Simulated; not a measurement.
# What r²SCAN and CCSD(T) cost for C4H5B2Cl

C4H5B2Cl (SMILES BC1=CB(Cl)C=C1) has 12 atoms, and is taken here as neutral and with spin multiplicity 1. A run at the CCSD(T)/def2-SVP level (127 basis functions) took 11 s, on 2 threads of an Intel Xeon 6975P-C (Granite Rapids). Every run below took under a minute.

Neighbour distances include: B–Cl 1.75 Å, C–C 1.35 to 1.52 Å, B–C 1.55 to 1.60 Å, C–H 1.09 to 1.10 Å. Single points, computed with an electronic-structure code. Each run used 2 threads of an Intel Xeon 6975P-C (Granite Rapids).
- MP2 (def2-TZVPP, 298 functions; 11 frozen orbitals): 10 s; energy −664.31644 hartree, correlation energy −0.99321 hartree
- CCSD(T) (def2-SVP, 127 functions; 11 frozen orbitals): 11 s; energy −663.84182 hartree, correlation energy −0.89401 hartree

No cost ratio is given, since the runs differ in settings.

Another geometry was used too. Neighbour distances include: B–Cl 1.69 Å, C–C 1.34 to 1.50 Å, B–C 1.54 to 1.58 Å, C–H 1.08 Å. Single point, computed with an electronic-structure code. Settings: def2-SVP (127 functions); no search from other starts. r²SCAN-D4 took 2.1 s on 2 threads of an Intel Xeon 6975P-C (Granite Rapids). Result: energy −664.85132 hartree, HOMO–LUMO gap 1.93 eV.

The CCSD(T)/def2-SVP run was launched with `dft run input.yaml --threads 2 --pin off --max-ram 5220MiB --events-out events.jsonl --progress --plain --runs-dir runs`.

Times are wall-clock times, each measured once on a shared host, where other jobs can slow it. The program was a development build of December 2026, and later builds may differ in speed. Unless noted, its times include a search for a lower state from other starts. The results hold for the settings shown, and need not be converged.
